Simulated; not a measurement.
# How long does CCSD(T) take for CH3BClGa?

CH3BClGa has 7 atoms, and is taken here as neutral and with spin multiplicity 1. A run at the CCSD(T)/def2-TZVPP level (194 basis functions) took 85 s, on 2 threads of an Arm Neoverse V2.

Neighbour distances include: Ga–Cl 2.59 Å, Ga–C 2.40 Å, Ga–B 2.45 Å, C–Cl 1.78 Å. Single points, computed with an electronic-structure code. Each run used 2 threads of an Arm Neoverse V2.

| Method | Basis | Energy (hartree) | Correlation energy (hartree) | HOMO–LUMO gap (eV) | Dipole (D) | Wall time | Notes |
| --- | --- | --- | --- | --- | --- | --- | --- |
| LDA | def2-TZVPP (194 functions) | −2444.66758 | – | 3.02 | – | 1.4 s |  |
| revPBE-D4 | def2-TZVPP (194 functions) | −2449.61588 | – | 3.11 | – | 2.4 s |  |
| B97M-V | def2-TZVPP (194 functions) | −2449.35588 | – | 3.35 | – | 13 s |  |
| r²SCAN-D4 | def2-TZVPP (194 functions) | −2449.75046 | – | 3.42 | 1.60 | 6.5 s | also forces |
| HSE06-D4 | def2-TZVPP (194 functions) | −2449.33740 | – | 4.02 | – | 4.2 s |  |
| PBE0-D4 | def2-TZVPP (194 functions) | −2449.35004 | – | 4.77 | – | 3.7 s |  |
| r²SCANh-D4 | def2-TZVPP (194 functions) | −2449.73517 | – | 4.05 | – | 7.5 s |  |
| B2PLYP | def2-TZVPP (194 functions) | −2449.27529 | – | – | – | 6.5 s | 16 frozen orbitals |
| MP2 | def2-QZVPP (363 functions) | −2448.07150 | −0.96473 | – | – | 23 s | 16 frozen orbitals |
| RPA@PBE | def2-TZVPP (194 functions) | −2448.10350 | −1.11015 | – | – | 5.5 s | 16 frozen orbitals |
| CCSD(T) | def2-TZVPP (194 functions) | −2447.79451 | −0.74303 | – | – | 85 s | 16 frozen orbitals |

At the same numerical settings on the same kind of machine, B2PLYP/def2-TZVPP took about 4.7 times as long as LDA/def2-TZVPP, RPA@PBE/def2-TZVPP about 3.9 times and CCSD(T)/def2-TZVPP about 60 times. No ratio to LDA/def2-TZVPP is drawn for r²SCAN-D4/def2-TZVPP or MP2/def2-QZVPP, since the runs differ in settings.

The CCSD(T)/def2-TZVPP run was launched with `dft run in.yaml --threads 2 --pin off --events-out ev --progress --plain --max-ram 4352MiB`.

Each time is the wall time of a single run on a host shared with other jobs, which makes it rough. The program was a development build of December 2026, and later builds may differ in speed. Unless noted, its times include a search for a lower state from other starts. The results hold for the settings shown, and need not be converged.
